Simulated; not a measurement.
# Timings for C18H8S6: PBE and PBE0

C18H8S6 (SMILES c1cc2sc(-c3cc4sc(-c5cc6sccc6s5)cc4s3)cc2s1) has 32 atoms, and is taken here as neutral and with spin multiplicity 3, which need not be its ground state. A run at the PBE0-D4/def2-TZVP level (828 basis functions) took 17 s, on one NVIDIA H100 GPU and 2 threads of an AMD EPYC 7R13 (Zen 3). Every run below took under a minute.

Neighbour distances: C–S 1.73 to 1.76 Å, C–C 1.38 to 1.44 Å, C–H 1.09 Å. Single points, computed with an electronic-structure code. Settings: def2-TZVP (828 functions); unrestricted; no search from other starts; density fitting. Hardware for each run: one NVIDIA H100 GPU and 2 threads of an AMD EPYC 7R13 (Zen 3).
- PBE-D4 (started from an earlier run): 8.5 s; energy −3078.35012 hartree
- PBE0-D4: 17 s; energy −3078.55456 hartree

No cost ratio is given, since the runs differ in settings.

The PBE0-D4 run was launched with `dft run in.yaml --threads 2 --pin off --events-out ev --progress --plain --max-ram 32768MiB --backend cuda --devices 0, --max-vram 18GiB`.

Times are wall-clock times, each measured once on a host shared with other jobs, which makes it rough. Other jobs may have used the GPU too. The times of the program are those of a development build of December 2026. The results hold for the settings shown, and need not be converged.
